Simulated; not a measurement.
# K2CuF4 at 2 levels of theory: results, times and hardware

The system is a crystal of composition K2CuF4. A relaxation of cell and atoms at the r²SCAN level (7 atoms, 7×7×7 k mesh) finished in 94 s, on 2 threads of an Arm Neoverse V1. Every run below took under ten minutes.

Starting cell: 7 atoms, space group I4/mmm, edges of 7.008 Å, angles of 145.6°, 145.6° and 49.5°, 15.64 Å³ per atom. Relaxations of cell and atoms, run with an electronic-structure code.

| Method | Basis | k mesh | Relaxed volume (Å³/atom) | Gap (eV) | Net moment (μB) | Wall time | Hardware | Notes |
| --- | --- | --- | --- | --- | --- | --- | --- | --- |
| PBEsol | PAW, 420 eV | 12×12×12 | 15.08 | none | 1.00 | 5.7 min | 1 thread, AMD EPYC 9R45 (Zen 5) | spin-polarised; also populations and fields on a grid |
| r²SCAN | PAW (an earlier set), 500 eV | 7×7×7 | 14.93 | none | – | 94 s | 2 threads, Arm Neoverse V1 | no spin polarisation |

No ratio is drawn from the two times, since the runs differ in hardware and settings.

The r²SCAN run was launched with `dft run input.yaml --threads 2 --pin off --max-ram 5632MiB --backend cpu --events-out ev --progress --plain --runs-dir out`.

Each time is the wall time of a single run on a host shared with other jobs, which makes it rough. The program was a development build of December 2026, and later builds may differ in speed. With spin, its times can include a search for a lower state. Results belong to these settings; their convergence is not shown here.
